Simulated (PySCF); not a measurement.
How long does B3LYP take for C2H6N4Pb?

C2H6N4Pb has 13 atoms, and is taken here as neutral and with spin multiplicity 1. A run at the B3LYP level (140 basis functions) needed 5.6 s in PySCF, on 4 threads of an Arm Neoverse V2, building on an earlier run. Every run below took under ten seconds.

Neighbour distances: Pb–N 2.36 to 2.52 Å, C–N 1.32 to 1.33 Å, N–H 1.02 Å, C–H 1.11 Å. Single points with forces, run with PySCF 2.14.0. Settings: Pb def2-SVP with ECP60, N def2-SVP, C def2-SVP, H def2-SVP (140 functions); density fitting; started from an earlier run. Each one ran with 4 threads of an Arm Neoverse V2.

Method  Energy (hartree)  HOMO–LUMO gap (eV)  Dipole (D)  Wall time
PBE     −491.20026        3.75                0.80        6.1 s
M06-L   −491.61418        4.34                0.36        9.8 s
B3LYP   −491.58032        5.23                0.74        5.6 s
ωB97X   −491.46733        9.93                0.75        7.5 s

No ratio to PBE is drawn for M06-L, B3LYP or ωB97X, because of a start from an earlier run.

The B3LYP run was launched with:
    OMP_NUM_THREADS=4 python run.py

Times are wall-clock times, each measured once on a shared host, where other jobs can slow it. Results belong to these settings; their convergence is not shown here.
